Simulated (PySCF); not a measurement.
# The cost of calculations on ErH12O6

ErH12O6 has 19 atoms, and is taken here with a charge of +3 and with spin multiplicity 1. A run at the B3LYP level (177 basis functions) took 13 s in PySCF, on 4 threads of an Arm Neoverse V1, building on an earlier run. Every run below took under a minute.

Neighbour distances: Er–O 2.33 Å, O–H 0.98 Å. Single points with forces, computed with PySCF 2.14.0. Settings: Er lcecp-1-SVP with ECP57, O def2-SVP, H def2-SVP (177 functions); density fitting; 11 f electrons in the core, outside the multiplicity; started from an earlier run. Each run used 4 threads of an Arm Neoverse V1.
- BP86: 12 s; energy −495.72017 hartree, HOMO–LUMO gap 7.15 eV
- M06-L: 19 s; energy −495.62659 hartree, HOMO–LUMO gap 7.96 eV
- B3LYP: 13 s; energy −495.69030 hartree, HOMO–LUMO gap 9.51 eV
- TPSSh: 20 s; energy −495.64048 hartree, HOMO–LUMO gap 8.65 eV

No ratio to BP86 is drawn for M06-L, B3LYP or TPSSh, because of a start from an earlier run.

The B3LYP run was launched with `OMP_NUM_THREADS=4 python run.py`.

Each time is the wall time of a single run on a shared host, where other jobs can slow it. The results hold for the settings shown, and need not be converged.
